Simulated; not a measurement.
# What HF and r²SCAN cost for BSiNH4F

BSiNH4F (SMILES B[Si](=[NH2+])F) has 8 atoms, and is taken here with a charge of +1 and with spin multiplicity 1. A run at the r²SCAN-D4/def2-SVP level (80 basis functions) finished in 1.3 s, on 2 threads of an Arm Neoverse V2. Every run below took under ten seconds.

Neighbour distances include: Si–F 1.58 Å, Si–N 1.67 Å, B–Si 1.94 Å, N–H 1.01 to 1.02 Å. Single points, computed with an electronic-structure code. Hardware for each run: 2 threads of an Arm Neoverse V2.

| Method | Basis | Energy (hartree) | HOMO–LUMO gap (eV) | Wall time | Notes |
| --- | --- | --- | --- | --- | --- |
| r²SCAN-D4 | def2-SVP (80 functions) | −470.74026 | 3.62 | 1.3 s | no search from other starts |
| HF | STO-3G (28 functions) | −463.90938 | – | 0.10 s |  |

No ratio is drawn from the two times, since the runs differ in settings.

The r²SCAN-D4/def2-SVP run was launched with `dft run input.yaml --threads 2 --pin off --max-ram 4350MiB --events-out events.jsonl --progress --plain --runs-dir runs`.

Each time is the wall time of a single run on a host shared with other jobs, which makes it rough. The program was a development build of December 2026, and later builds may differ in speed. Unless noted, its times include a search for a lower state from other starts. The results hold for the settings shown, and need not be converged.
